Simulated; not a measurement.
What r²SCAN and CCSD(T) cost for CH9PSSi2

CH9PSSi2 (SMILES CS[SiH]([SiH3])P) has 14 atoms, and is taken here as neutral and with spin multiplicity 1. A run at the CCSD(T)/def2-SVP level (131 basis functions) needed 12 s, on 4 threads of an Arm Neoverse V1. Every run below took under a minute.

Neighbour distances include: Si–S 2.14 Å, Si–P 2.27 Å, Si–Si 2.34 Å, C–S 1.82 Å. Single points, computed with an electronic-structure code. Each run used 4 threads of an Arm Neoverse V1.

Method   Basis                       Energy (hartree)  Correlation energy (hartree)  Wall time  Notes
MP2      def2-TZVPP (325 functions)  −1360.09220       −0.76462                      9.9 s      21 frozen orbitals
CCSD(T)  def2-SVP (131 functions)    −1359.52616       −0.70764                      12 s       21 frozen orbitals

No ratio is drawn from the two times, since the runs differ in settings.

Another geometry was used too. Neighbour distances include: Si–S 2.16 Å, Si–P 2.24 Å, Si–Si 2.34 Å, C–S 1.82 Å. Single point, computed with an electronic-structure code. Settings: def2-SVP (131 functions); no search from other starts. r²SCAN-D4 took 2.1 s on 4 threads of an Arm Neoverse V1. Result: energy −1361.49246 hartree.

The CCSD(T)/def2-SVP run was launched with:
    dft run input.yaml --threads 4 --pin off --max-ram 7830MiB --events-out events.jsonl --progress --plain --runs-dir runs

Times are wall-clock times, each measured once on a host shared with other jobs, which makes it rough. The program was a development build of December 2026, and later builds may differ in speed. Unless noted, its times include a search for a lower state from other starts. The results hold for the settings shown, and need not be converged.
